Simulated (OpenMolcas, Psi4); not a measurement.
Timings for SiH3O4: PBE and more

SiH3O4 has 8 atoms, and is taken here with a charge of +1 and with spin multiplicity 1.

Neighbour distances: Si–O 1.62 to 1.66 Å, O–H 0.96 Å. Single points, run with OpenMolcas 26.06. Settings: 6-31G* (80 functions). Each run used 1 thread of an AMD EPYC 7R43 (Zen 3).

Method  Energy (hartree)  Correlation energy (hartree)  HOMO–LUMO gap (eV)  Wall time  Notes
PBE     −591.36587        –                             0.67                83 s
revPBE  −591.67082        –                             0.48                1.8 min
HF      −589.73157        –                             8.50                17 s
B3LYP   −591.81885        –                             1.22                65 s
BHLYP   −591.62794        –                             3.32                56 s
PBE0    −591.35547        –                             1.55                59 s
B2PLYP  −591.41836        –                             –                   61 s       9 frozen orbitals
MP2     −590.48453        −0.75296                      –                   15 s       9 frozen orbitals

With matching settings and hardware, PBE0 took about 0.71 times as long as PBE, B2PLYP about 0.74 times and MP2 about 0.18 times. A ratio under one can come from fewer iterations or a quieter host.

The geometry is the same as above. Single points, run with Psi4 1.11. Settings: 6-31G* (80 functions).

Method      Energy (hartree)  Correlation energy (hartree)  HOMO–LUMO gap (eV)  Notes
HF          −589.73157        –                             8.50                also forces
B3LYP       −591.81885        –                             1.22
DSD-PBEP86  −590.93949        –                             –                   9 frozen orbitals; density fitting for correlation
MP2         −590.48453        −0.75296                      –                   9 frozen orbitals
MP3         −590.49287        −0.76130                      –                   9 frozen orbitals

No ratio to HF is drawn for the higher levels, since the runs differ in hardware or settings.

The MP3 run was launched with:
    psi4 -n 1 input.dat output.dat

Times are wall-clock times, each measured once on a shared host, where other jobs can slow it. The results hold for the settings shown, and need not be converged.
